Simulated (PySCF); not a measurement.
# What WP04 and B3LYP cost for C5H10GeSSi

C5H10GeSSi (SMILES CSC1=[C]([GeH3])C=C[SiH2]1) has 18 atoms, and is taken here as neutral and with spin multiplicity 1. A run at the B3LYP/def2-SVP level (188 basis functions) took 14 s in PySCF, on 1 thread of an AMD EPYC 7B13 (Zen 3).

Neighbour distances include: Ge–C 1.94 Å, C–S 1.73 to 1.82 Å, Si–C 1.87 to 1.91 Å, C–C 1.34 to 1.45 Å. NMR calculation, computed with PySCF 2.14.0 (with in-house routines). Settings: pcSseg-1 (224 functions); density fitting; continuum solvent, methanol. WP04 took 38 s on 1 thread of an AMD EPYC 7B13 (Zen 3). Result: mean C shielding 49.1 ppm, mean H shielding 28.15 ppm, HOMO–LUMO gap 3.40 eV.

The geometry is the same as above. Single point, run with PySCF 2.14.0 (with in-house routines). Settings: def2-SVP (188 functions); density fitting; continuum solvent, methanol. B3LYP took 14 s on 1 thread of an AMD EPYC 7B13 (Zen 3). Result: energy −2960.64782 hartree, HOMO–LUMO gap 3.85 eV, dipole 2.76 D.

Each time is the wall time of a single run on a shared host, where other jobs can slow it. Results belong to these settings; their convergence is not shown here.
